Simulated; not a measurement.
# C5H7F3Si: results and run times by method

C5H7F3Si (SMILES C#CC[SiH2]CC(F)(F)F) has 16 atoms, and is taken here as neutral and with spin multiplicity 1. A run at the CCSD(T)/def2-SVP level (165 basis functions) finished in 6.3 min, on 2 threads of an AMD EPYC (Zen 3). Every run below took under ten minutes.

Neighbour distances include: Si–C 1.91 Å, C–F 1.35 to 1.36 Å, C–C 1.22 to 1.51 Å, Si–H 1.50 Å. Single points, run with an electronic-structure code. Each one ran with 2 threads of an AMD EPYC (Zen 3).

| Method | Basis | Energy (hartree) | Correlation energy (hartree) | Wall time | Notes |
| --- | --- | --- | --- | --- | --- |
| MP2 | def2-TZVPP (388 functions) | −782.51254 | −1.67090 | 70 s | 13 frozen orbitals |
| CCSD(T) | def2-SVP (165 functions) | −781.56261 | −1.41230 | 6.3 min | 13 frozen orbitals |

No ratio is drawn from the two times, since the runs differ in settings.

Another geometry was used too. Neighbour distances include: Si–C 1.91 to 1.92 Å, C–F 1.35 Å, C–C 1.20 to 1.49 Å, Si–H 1.46 Å. Single point, run with an electronic-structure code. Settings: def2-SVP (165 functions); no search from other starts. r²SCAN-D4 took 12 s on 2 threads of an AMD EPYC (Zen 3). Result: energy −782.98930 hartree, HOMO–LUMO gap 6.86 eV.

The CCSD(T)/def2-SVP run was launched with `dft run input.yaml --threads 2 --pin off --max-ram 5220MiB --events-out events.jsonl --progress --plain --runs-dir runs`.

Times are wall-clock times, each measured once on a shared host, where other jobs can slow it. The times of the program are those of a development build of December 2026. Unless noted, its times include a search for a lower state from other starts. The results hold for the settings shown, and need not be converged.
